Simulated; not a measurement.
# How long does CCSD(T) take for CHF3Te?

CHF3Te (SMILES FC(F)(F)[TeH]) has 6 atoms, and is taken here as neutral and with spin multiplicity 3, which need not be its ground state. A run at the CCSD(T)/def2-SVP level (87 basis functions) finished in 2.4 min, on 1 thread of an Arm Neoverse V2. Every run below took under five minutes.

Neighbour distances: C–Te 2.17 Å, C–F 1.33 to 1.34 Å, Te–H 1.66 Å. Single points, run with an electronic-structure code. Settings: def2-SVP (87 functions); unrestricted; core potential. Hardware for each run: 1 thread of an Arm Neoverse V2.

| Method | Energy (hartree) | Correlation energy (hartree) | Wall time | Notes |
| --- | --- | --- | --- | --- |
| PBE | −605.51961 | – | 10 s |  |
| SVWN5 | −603.23795 | – | 5.4 s |  |
| r²SCAN | −605.80838 | – | 23 s |  |
| HF | −603.35029 | – | 3.9 s |  |
| B3LYP | −605.93020 | – | 13 s |  |
| PBE0 | −605.53417 | – | 15 s |  |
| ωB97M-V | −605.72731 | – | 2.4 min |  |
| B2PLYP | −605.29919 | – | 18 s | 8 frozen orbitals |
| MP2 | −604.13097 | −0.78068 | 4.5 s | 8 frozen orbitals |
| CCSD(T) | −604.17493 | −0.82464 | 2.4 min | 8 frozen orbitals |

No ratio to PBE is drawn for the higher levels, because of different settings or searches for a lower state. MP2 gives 95 % of the correlation energy of CCSD(T).

The CCSD(T) run was launched with `dft run molecule.yaml --threads 1 --pin off --max-ram 2610MiB --events-out events.jsonl --progress --plain --runs-dir runs`.

Times are wall-clock times, each measured once on a host shared with other jobs, which makes it rough. The times of the program are those of a development build of December 2026. Unless noted, its times include a search for a lower state from other starts. Results belong to these settings; their convergence is not shown here.
